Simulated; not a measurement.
# The cost of calculations on Si3H3OF

Si3H3OF (SMILES O=[Si]=[SiH][SiH2]F) has 8 atoms, and is taken here as neutral and with spin multiplicity 1. A run at the r²SCAN-D4/def2-SVP level (97 basis functions) took 1.5 s, on 1 thread of an Intel Xeon 6975P-C (Granite Rapids). Every run below took under ten seconds.

Neighbour distances: Si–Si 2.24 to 2.31 Å, Si–F 1.63 Å, Si–O 1.51 Å, Si–H 1.46 to 1.52 Å. Single points, computed with an electronic-structure code. Hardware for each run: 1 thread of an Intel Xeon 6975P-C (Granite Rapids).

| Method | Basis | Energy (hartree) | HOMO–LUMO gap (eV) | Wall time | Notes |
| --- | --- | --- | --- | --- | --- |
| r²SCAN-D4 | def2-SVP (97 functions) | −1044.78068 | 2.80 | 1.5 s | no search from other starts |
| HF | STO-3G (40 functions) | −1030.33221 | – | 0.20 s |  |

No ratio is drawn from the two times, since the runs differ in settings.

The r²SCAN-D4/def2-SVP run was launched with `dft run input.yaml --threads 1 --pin off --max-ram 2610MiB --events-out events.jsonl --progress --plain --runs-dir runs`.

Times are wall-clock times, each measured once on a host shared with other jobs, which makes it rough. The times of the program are those of a development build of December 2026. Unless noted, its times include a search for a lower state from other starts. The results hold for the settings shown, and need not be converged.
